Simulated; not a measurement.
# AlSiNH3Cl at 2 levels of theory: results, times and hardware

AlSiNH3Cl has 7 atoms, and is taken here as neutral and with spin multiplicity 1. A run at the r²SCAN-D4/def2-SVP level (83 basis functions) finished in 0.76 s, on 2 threads of an Intel Xeon 6975P-C (Granite Rapids). Every run below took under ten seconds.

Neighbour distances: Al–Cl 2.09 Å, Si–N 1.66 Å, Al–N 1.96 Å, N–H 1.01 Å. No bond of normal length joins AlSiNHCl, H and H, which come within 0.92 Å. Single points, computed with an electronic-structure code. Each one ran with 2 threads of an Intel Xeon 6975P-C (Granite Rapids).
- r²SCAN-D4 (def2-SVP, 83 functions; no search from other starts): 0.76 s; energy −1048.17698 hartree, HOMO–LUMO gap 0.57 eV
- HF (STO-3G, 35 functions): 0.12 s; energy −1034.58572 hartree

No cost ratio is given, since the runs differ in settings.

The r²SCAN-D4/def2-SVP run was launched with `dft run input.yaml --threads 2 --pin off --max-ram 4350MiB --events-out events.jsonl --progress --plain --runs-dir runs`.

Times are wall-clock times, each measured once on a shared host, where other jobs can slow it. The program was a development build of December 2026, and later builds may differ in speed. Unless noted, its times include a search for a lower state from other starts. Results belong to these settings; their convergence is not shown here.
